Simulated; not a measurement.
# C4H12Sn: results and run times by method

C4H12Sn has 17 atoms, and is taken here as neutral and with spin multiplicity 3, which need not be its ground state. A run at the PBE0-D4/def2-TZVP level (246 basis functions) finished in 15 s, on 4 threads of an Intel Xeon at 2.7 GHz.

Neighbour distances: Sn–C 2.18 Å, C–C 1.53 to 1.54 Å, Sn–H 1.73 Å, C–H 1.11 Å. Single points, computed with an electronic-structure code. Settings: def2-TZVP (246 functions); unrestricted; no search from other starts; core potential. Each run used 4 threads of an Intel Xeon at 2.7 GHz.

| Method | Energy (hartree) | Wall time | Notes |
| --- | --- | --- | --- |
| PBE-D4 | −373.53209 | 7.5 s | started from an earlier run |
| r²SCAN-D4 | −373.73621 | 13 s | started from an earlier run |
| PBE0-D4 | −373.56707 | 15 s |  |

No ratio to PBE-D4 is drawn for r²SCAN-D4 or PBE0-D4, because of different settings or a start from an earlier run.

The PBE0-D4 run was launched with `dft run in.yaml --threads 4 --pin off --events-out ev --progress --plain --max-ram 4787MiB`.

Times are wall-clock times, each measured once on a host shared with other jobs, which makes it rough. The times of the program are those of a development build of December 2026. Results belong to these settings; their convergence is not shown here.
